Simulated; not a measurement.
# What HF and r²SCAN cost for C6H3NOSe

C6H3NOSe (SMILES C#Cc1cn[se]c1C=O) has 12 atoms, and is taken here as neutral and with spin multiplicity 1. A run at the r²SCAN-D4/def2-SVP level (159 basis functions) finished in 2.5 s, on 4 threads of an Arm Neoverse V1. Every run below took under ten seconds.

Neighbour distances include: N–Se 1.77 Å, C–Se 1.86 Å, C–O 1.21 Å, C–N 1.30 Å. Single points, computed with an electronic-structure code. Each run used 4 threads of an Arm Neoverse V1.

| Method | Basis | Energy (hartree) | Wall time | Notes |
| --- | --- | --- | --- | --- |
| r²SCAN-D4 | def2-SVP (159 functions) | −2761.10685 | 2.5 s | no search from other starts |
| HF | STO-3G (61 functions) | −2727.15951 | 0.34 s |  |

No ratio is drawn from the two times, since the runs differ in settings.

The r²SCAN-D4/def2-SVP run was launched with `dft run input.yaml --threads 4 --pin off --max-ram 7830MiB --events-out events.jsonl --progress --plain --runs-dir runs`.

Each time is the wall time of a single run on a shared host, where other jobs can slow it. The times of the program are those of a development build of December 2026. Unless noted, its times include a search for a lower state from other starts. Results belong to these settings; their convergence is not shown here.
